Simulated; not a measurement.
# How long does revPBE0 take for AlSiH5Se?

AlSiH5Se (SMILES [AlH2][Se][SiH3]) has 8 atoms, and is taken here as neutral and with spin multiplicity 3, which need not be its ground state. A run at the revPBE0/aug-pcseg-2 level (274 basis functions) needed 99 s, on 2 threads of an Arm Neoverse V1. Every run below took under five minutes.

Neighbour distances: Si–Se 2.28 Å, Al–Se 2.31 Å, Si–H 1.48 Å, Al–H 1.58 Å. Single point, computed with an electronic-structure code. Settings: aug-pcseg-2 (274 functions); unrestricted. revPBE0 took 99 s on 2 threads of an Arm Neoverse V1. Result: energy −2936.17141 hartree.

Another geometry was used too. Neighbour distances: Si–Se 2.40 Å, Al–Se 2.64 Å, Si–H 1.34 to 1.54 Å, Al–H 1.44 Å. No bond of normal length joins AlSiH4Se and H, which come within 1.91 Å. The geometry need not be a minimum. Single point with forces, run with an electronic-structure code. Settings: aug-cc-pVDZ (135 functions); restricted open-shell. PBEsol-D4 took 32 s on 2 threads of an Arm Neoverse V1. Result: energy −2932.99921 hartree, dipole 2.90 D.

The revPBE0/aug-pcseg-2 run was launched with `dft run in.yaml --threads 2 --pin off --events-out ev --progress --plain --max-ram 4352MiB`.

Each time is the wall time of a single run on a host shared with other jobs, which makes it rough. The program was a development build of December 2026, and later builds may differ in speed. Unless noted, its times include a search for a lower state from other starts. The results hold for the settings shown, and need not be converged.
